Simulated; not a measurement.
# What r²SCAN and CCSD(T) cost for C4H8GeO

C4H8GeO (SMILES C=C(O)[C](=C)[GeH3]) has 14 atoms, and is taken here as neutral and with spin multiplicity 1. A run at the CCSD(T)/def2-SVP level (142 basis functions) finished in 54 s, on 2 threads of an Arm Neoverse V1. Every run below took under a minute.

Neighbour distances include: Ge–C 1.95 Å, C–O 1.35 Å, C–C 1.34 to 1.47 Å, Ge–H 1.54 Å. Single points, computed with an electronic-structure code. Each one ran with 2 threads of an Arm Neoverse V1.
- MP2 (def2-TZVPP, 315 functions; 14 frozen orbitals): 17 s; energy −2307.54502 hartree, correlation energy −1.14776 hartree
- CCSD(T) (def2-SVP, 142 functions; 14 frozen orbitals): 54 s; energy −2306.90471 hartree, correlation energy −1.03589 hartree

No cost ratio is given, since the runs differ in settings.

Another geometry was used too. Neighbour distances include: Ge–C 1.95 Å, C–O 1.36 Å, C–C 1.33 to 1.46 Å, Ge–H 1.49 to 1.50 Å. Single point, computed with an electronic-structure code. Settings: def2-SVP (142 functions); no search from other starts. r²SCAN-D4 took 3.3 s on 2 threads of an Arm Neoverse V1. Result: energy −2308.83846 hartree, HOMO–LUMO gap 4.11 eV.

The CCSD(T)/def2-SVP run was launched with `dft run input.yaml --threads 2 --pin off --max-ram 5220MiB --events-out events.jsonl --progress --plain --runs-dir runs`.

Each time is the wall time of a single run on a host shared with other jobs, which makes it rough. The times of the program are those of a development build of December 2026. Unless noted, its times include a search for a lower state from other starts. The results hold for the settings shown, and need not be converged.
